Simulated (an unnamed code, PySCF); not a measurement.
# How long does RPA@PBE take for C2H9NOSi2?

C2H9NOSi2 (SMILES NC(=O)C([SiH3])[SiH3]) has 15 atoms, and is taken here as neutral and with spin multiplicity 1. A run at the RPA@PBE/cc-pVQZ level (608 basis functions) took 50 s in the unnamed code, on 4 threads of an Arm Neoverse V1.

Neighbour distances include: Si–C 1.91 Å, C–O 1.21 Å, C–N 1.36 Å, C–C 1.50 Å. Single point, computed with the unnamed code. Settings: cc-pVQZ (608 functions). RPA@PBE (14 frozen orbitals) took 50 s on 4 threads of an Arm Neoverse V1. Result: energy −790.08239 hartree, correlation energy −1.86243 hartree.

Another geometry was used too. Neighbour distances include: Si–C 1.90 Å, C–O 1.22 Å, C–N 1.36 Å, C–C 1.51 Å. NMR calculation, run with PySCF 2.14.0 (with in-house routines). Settings: pcSseg-2 (356 functions); density fitting; CAM-B3LYP. Result: mean C shielding 82.2 ppm, mean H shielding 27.42 ppm, HOMO–LUMO gap 9.76 eV.

The RPA@PBE/cc-pVQZ run was launched with `dft run input.yaml --threads 4 --pin off --max-ram 10800MiB --backend cpu --events-out ev --progress --plain --runs-dir out`.

Each time is the wall time of a single run on a shared host, where other jobs can slow it. The times of the unnamed code are those of a development build of December 2026. Unless noted, its times include a search for a lower state from other starts. The results hold for the settings shown, and need not be converged.
